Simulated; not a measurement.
# What PBE and CCSD(T) cost for CH4S2

CH4S2 has 7 atoms, and is taken here as neutral and with spin multiplicity 1. A run at the CCSD(T)/def2-TZVPP level (171 basis functions) needed 10 s, on 2 threads of an Intel Xeon 6975P-C (Granite Rapids). Every run below took under a minute.

Neighbour distances: S–S 2.30 Å, C–S 1.56 Å, S–H 1.34 to 1.39 Å, C–H 1.09 Å. Single points, run with an electronic-structure code. Settings: def2-TZVPP (171 functions). Each run used 2 threads of an Intel Xeon 6975P-C (Granite Rapids).

| Method | Energy (hartree) | Correlation energy (hartree) | HOMO–LUMO gap (eV) | Wall time | Notes |
| --- | --- | --- | --- | --- | --- |
| PBE-D4 | −836.36101 | – | – | 0.80 s |  |
| r²SCAN-D4 | −836.66868 | – | – | 1.4 s |  |
| B3LYP-D4 | −836.78794 | – | – | 1.2 s |  |
| PBE0-D4 | −836.41516 | – | 4.41 | 1.1 s |  |
| ωB97M-V | −836.65314 | – | – | 3.0 s |  |
| CCSD(T) | −835.69728 | −0.64083 | – | 10 s | 11 frozen orbitals |

At the same numerical settings on the same kind of machine, ωB97M-V took about 2.1 times as long as r²SCAN-D4, and CCSD(T) about 7.2 times.

The CCSD(T) run was launched with `dft run in.yaml --threads 2 --pin off --events-out ev --progress --plain --max-ram 4352MiB`.

Times are wall-clock times, each measured once on a shared host, where other jobs can slow it. The times of the program are those of a development build of December 2026. Unless noted, its times include a search for a lower state from other starts. The results hold for the settings shown, and need not be converged.
